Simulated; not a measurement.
# What MP2 and CCSD(T) cost for C2F3Si

C2F3Si (SMILES FC1=[C][Si]1(F)F) has 6 atoms, and is taken here as neutral and with spin multiplicity 2. A run at the CCSD(T)/def2-SVP level (88 basis functions) took 20 s, on 2 threads of an Arm Neoverse V1.

Neighbour distances: Si–F 1.59 Å, Si–C 1.79 to 1.82 Å, C–F 1.32 Å, C–C 1.34 Å. Single points, computed with an electronic-structure code. Settings: unrestricted. Hardware for each run: 2 threads of an Arm Neoverse V1.

| Method | Basis | Energy (hartree) | Correlation energy (hartree) | Wall time | Notes |
| --- | --- | --- | --- | --- | --- |
| MP2 | def2-TZVPP (197 functions) | −664.27615 | −1.12250 | 6.3 s | 10 frozen orbitals |
| CCSD(T) | def2-SVP (88 functions) | −663.47135 | −0.90883 | 20 s | 10 frozen orbitals |

No ratio is drawn from the two times, since the runs differ in settings.

The CCSD(T)/def2-SVP run was launched with `dft run input.yaml --threads 2 --pin off --max-ram 4350MiB --events-out events.jsonl --progress --plain --runs-dir runs`.

Each time is the wall time of a single run on a shared host, where other jobs can slow it. The program was a development build of December 2026, and later builds may differ in speed. Unless noted, its times include a search for a lower state from other starts. Results belong to these settings; their convergence is not shown here.
